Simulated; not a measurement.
# How long does r²SCAN take for AlSiNH5Cl?

AlSiNH5Cl has 9 atoms, and is taken here as neutral and with spin multiplicity 1. A run at the r²SCAN-D4/def2-SVP level (93 basis functions) took 2.6 s, on 1 thread of an Arm Neoverse V2.

Neighbour distances include: Si–Cl 2.14 Å, Al–Cl 2.25 Å, Al–Si 2.83 Å, Si–N 1.70 Å. Single points, run with an electronic-structure code. Each one ran with 1 thread of an Arm Neoverse V2.
- r²SCAN-D4 (def2-SVP, 93 functions; no search from other starts): 2.6 s; energy −1049.49336 hartree, HOMO–LUMO gap 4.67 eV
- HF (STO-3G, 37 functions): 0.22 s; energy −1035.94499 hartree

No cost ratio is given, since the runs differ in settings.

The r²SCAN-D4/def2-SVP run was launched with `dft run input.yaml --threads 1 --pin off --max-ram 2610MiB --events-out events.jsonl --progress --plain --runs-dir runs`.

Times are wall-clock times, each measured once on a host shared with other jobs, which makes it rough. The program was a development build of December 2026, and later builds may differ in speed. Unless noted, its times include a search for a lower state from other starts. The results hold for the settings shown, and need not be converged.
